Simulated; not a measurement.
# CH5GeS at 2 levels of theory: results, times and hardware

CH5GeS (SMILES [CH2][S][GeH3]) has 8 atoms, and is taken here as neutral and with spin multiplicity 2. A run at the r²SCAN-D4/def2-SVP level (89 basis functions) needed 2.4 s, on 2 threads of an Arm Neoverse V2. Every run below took under ten seconds.

Neighbour distances: Ge–S 2.22 Å, C–S 1.71 Å, Ge–H 1.50 Å, C–H 1.07 Å. Single points, run with an electronic-structure code. Settings: unrestricted. Each one ran with 2 threads of an Arm Neoverse V2.
- r²SCAN-D4 (def2-SVP, 89 functions; no search from other starts): 2.4 s; energy −2515.78470 hartree
- HF (STO-3G, 37 functions): 0.20 s; energy −2485.22820 hartree

No ratio is drawn from the two times, since the runs differ in settings.

The r²SCAN-D4/def2-SVP run was launched with `dft run input.yaml --threads 2 --pin off --max-ram 4350MiB --events-out events.jsonl --progress --plain --runs-dir runs`.

Each time is the wall time of a single run on a shared host, where other jobs can slow it. The program was a development build of December 2026, and later builds may differ in speed. Unless noted, its times include a search for a lower state from other starts. The results hold for the settings shown, and need not be converged.
